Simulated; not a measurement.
# The cost of calculations on C7H6O

C7H6O (SMILES C=C1C=CC=CC1=O) has 14 atoms, and is taken here as neutral and with spin multiplicity 1. A run at the B2PLYP/def2-TZVPP level finished in 29 s, on 4 threads of an Intel Xeon at 2.5 GHz (Skylake/Cascade Lake). Every run below took under a minute.

Neighbour distances: C–O 1.22 Å, C–C 1.34 to 1.50 Å, C–H 1.08 to 1.09 Å. Single points, computed with an electronic-structure code. Settings: def2-TZVPP. Each one ran with 4 threads of an Intel Xeon at 2.5 GHz (Skylake/Cascade Lake).

| Method | Energy (hartree) | Wall time | Notes |
| --- | --- | --- | --- |
| LDA | −342.64042 | 4.8 s |  |
| PBE-D4 | −345.25195 | 6.8 s |  |
| r²SCAN-D4 | −345.47432 | 12 s |  |
| B3LYP-D4 | −345.69551 | 9.4 s |  |
| PBE0-D4 | −345.26875 | 9.0 s |  |
| ωB97M-V | −345.53506 | 22 s |  |
| B2PLYP | −345.37858 | 29 s | 8 frozen orbitals |

On like hardware and at like settings, r²SCAN-D4 took about 1.7 times as long as PBE-D4, ωB97M-V about 3.2 times and B2PLYP about 4.2 times.

The B2PLYP run was launched with `dft run input.yaml --threads 4 --pin off --max-ram 10240MiB --backend cpu --events-out ev --progress --plain --runs-dir out`.

Each time is the wall time of a single run on a shared host, where other jobs can slow it. The times of the program are those of a development build of December 2026. Unless noted, its times include a search for a lower state from other starts. Results belong to these settings; their convergence is not shown here.
